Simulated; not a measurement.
What PBE and CCSD(T) cost for NHS

NHS has 3 atoms, and is taken here with a charge of +1 and with spin multiplicity 4, which need not be its ground state. A run at the CCSD(T)/def2-QZVPP level (157 basis functions) finished in 81 s, on 4 threads of an Arm Neoverse N1. Every run below took under five minutes.

Neighbour distances: N–S 1.63 Å, S–H 1.35 Å. Single points, run with an electronic-structure code. Settings: unrestricted.

Method    Basis                       Energy (hartree)  Correlation energy (hartree)  Wall time  Hardware                                            Notes
PBE       cc-pVDZ (37 functions)      −452.75550        –                             1.4 s      1 thread, AMD EPYC 7R13 (Zen 3)
r²SCAN    cc-pVDZ (37 functions)      −452.93875        –                             2.7 s      1 thread, AMD EPYC 7R13 (Zen 3)                     also forces
HF        cc-pVDZ (37 functions)      −452.10796        –                             0.48 s     1 thread, AMD EPYC 7R13 (Zen 3)
B3LYP     cc-pVDZ (37 functions)      −453.00747        –                             1.1 s      1 thread, AMD EPYC 7R13 (Zen 3)
PBE0      cc-pVDZ (37 functions)      −452.79358        –                             1.1 s      1 thread, AMD EPYC 7R13 (Zen 3)                     also forces
r²SCAN0   cc-pVDZ (37 functions)      −452.93103        –                             1.7 s      1 thread, AMD EPYC 7R13 (Zen 3)
B2PLYP    cc-pVDZ (37 functions)      −452.80496        –                             1.1 s      1 thread, AMD EPYC 7R13 (Zen 3)                     6 frozen orbitals
RPA@PBE   cc-pVDZ (37 functions)      −452.46653        −0.38024                      2.2 s      1 thread, AMD EPYC 7R13 (Zen 3)                     6 frozen orbitals
CCSD(T)   cc-pVDZ (37 functions)      −452.34766        −0.23970                      2.4 s      1 thread, AMD EPYC 7R13 (Zen 3)                     6 frozen orbitals; also forces
CCSD(T)   def2-QZVPP (157 functions)  −452.48717        −0.32851                      81 s       4 threads, Arm Neoverse N1                          6 frozen orbitals
CCSDT(Q)  cc-pVDZ (37 functions)      −452.34914        −0.24117                      11 s       1 thread, AMD EPYC 7R13 (Zen 3)                     6 frozen orbitals
CCSDTQ    cc-pVDZ (37 functions)      −452.34916        −0.24119                      31 s       1 × NVIDIA H100 + 2 threads, AMD EPYC 7R13 (Zen 3)  6 frozen orbitals

No ratio to PBE/cc-pVDZ is drawn for the higher levels, because of different hardware or settings or searches for a lower state. CCSDTQ/cc-pVDZ lies 1.50 millihartree below CCSD(T)/cc-pVDZ.

The CCSD(T)/def2-QZVPP run was launched with:
    dft run in.yaml --threads 4 --pin off --events-out ev --progress --plain --max-ram 9574MiB

Each time is the wall time of a single run on a shared host, where other jobs can slow it. Other jobs may have used the GPU too. The times of the program are those of a development build of December 2026. Unless noted, its times include a search for a lower state from other starts. Results belong to these settings; their convergence is not shown here.
